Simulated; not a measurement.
# Si2H7O: results and run times by method

Si2H7O has 10 atoms, and is taken here with a charge of +1 and with spin multiplicity 1. A run at the CCSD(T)/def2-TZVPP level (213 basis functions) needed 57 s, on 2 threads of an Arm Neoverse V1. Every run below took under a minute.

Neighbour distances: Si–O 1.60 Å, Si–H 1.47 to 1.68 Å, O–H 0.96 Å. Single points, computed with an electronic-structure code. Settings: def2-TZVPP (213 functions). Each run used 2 threads of an Arm Neoverse V1.
- PBE-D4: 2.4 s; energy −657.81415 hartree
- r²SCAN-D4: 4.9 s; energy −658.11261 hartree
- B3LYP-D4: 2.7 s; energy −658.26791 hartree
- PBE0-D4: 2.9 s; energy −657.87674 hartree, HOMO–LUMO gap 8.22 eV
- ωB97M-V: 10 s; energy −658.11950 hartree
- CCSD(T) (11 frozen orbitals): 57 s; energy −657.18222 hartree, correlation energy −0.55533 hartree

On like hardware and at like settings, r²SCAN-D4 took about 2.1 times as long as PBE-D4, ωB97M-V about 4.2 times and CCSD(T) about 24 times.

The CCSD(T) run was launched with `dft run in.yaml --threads 2 --pin off --events-out ev --progress --plain --max-ram 4352MiB`.

Times are wall-clock times, each measured once on a shared host, where other jobs can slow it. The program was a development build of December 2026, and later builds may differ in speed. Unless noted, its times include a search for a lower state from other starts. The results hold for the settings shown, and need not be converged.
